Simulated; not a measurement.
# The cost of calculations on Ti24NH3O48

The system is a slab of composition Ti24NH3O48. A run at the HSE06-D3(BJ) level (76 atoms, 3×2×1 k mesh) needed 41 s, on one NVIDIA H100 GPU and 4 threads of an AMD EPYC 7R13 (Zen 3). Every run below took under a minute.

Cell: 76 atoms, edges of 6.497, 8.877 and 27.775 Å, angles of 90°. Single points, run with an electronic-structure code. Settings: a 3×2×1 k mesh; no spin polarisation. Hardware for each run: one NVIDIA H100 GPU and 4 threads of an AMD EPYC 7R13 (Zen 3).

| Method | Basis | Gap (eV) | Largest force (eV/Å) | Wall time | Notes |
| --- | --- | --- | --- | --- | --- |
| PBE | PAW, 420 eV | 1.67 | 3.687 | 5.5 s | also forces |
| r²SCAN | PAW, 500 eV | 1.95 | 3.877 | 5.6 s | also forces |
| HSE06-D3(BJ) | PAW, 420 eV | 3.02 | – | 41 s |  |

No ratio to PBE is drawn for r²SCAN or HSE06-D3(BJ), since the runs differ in settings. From PBE to HSE06-D3(BJ) the gap goes from 1.67 to 3.02 eV. The forces show that the atoms are well away from equilibrium.

Each time is the wall time of a single run on a host shared with other jobs, which makes it rough. Other jobs may have used the GPU too. The times of the program are those of a development build of December 2026. Gaps lie between the cell's highest filled and lowest empty level on the k mesh. The results hold for the settings shown, and need not be converged.
